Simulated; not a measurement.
Sr13Pb3F32 at 2 levels of theory: results, times and hardware

The system is a periodic cell of composition Sr13Pb3F32. A run at the HSE06 level (96 atoms, 1×1×1 k mesh) finished in 46 s, on one NVIDIA GB300 GPU and 8 threads of an Arm Neoverse V2. Every run below took under a minute.

Cell: 96 atoms, space group P1, edges of 11.570 Å, angles of 90°, 16.13 Å³ per atom. Single point with forces, populations and analysis of states, run with an electronic-structure code. Settings: plane waves to 420 eV with PAW; a 1×1×1 k mesh; no spin polarisation. HSE06 took 46 s on one NVIDIA GB300 GPU and 8 threads of an Arm Neoverse V2. Result: gap 6.74 eV, largest force 0.009 eV/Å.

Starting cell: 96 atoms, space group P1, edges of 11.571 Å, angles of 90°, 16.14 Å³ per atom. Relaxation of the atoms and part of the cell, computed with an electronic-structure code. Further output: populations. Settings: plane waves to 420 eV with PAW; a 1×1×1 shifted k mesh; no spin polarisation; symmetry off. PBEsol took 11 s on one NVIDIA GB300 GPU and 8 threads of an Arm Neoverse V2. Result: relaxed volume 16.13 Å³/atom, gap 5.31 eV.

The HSE06 run was launched with:
    dft run in.yaml --threads 8 --pin off --max-ram 118750MiB --runs-dir r --events-out ev --progress --plain --backend cuda --devices 0,

Each time is the wall time of a single run on a host shared with other jobs, which makes it rough. Other jobs may have used the GPU too. The program was a development build of December 2026, and later builds may differ in speed. Gaps are read on the k mesh, which can miss the band edges. The results hold for the settings shown, and need not be converged.
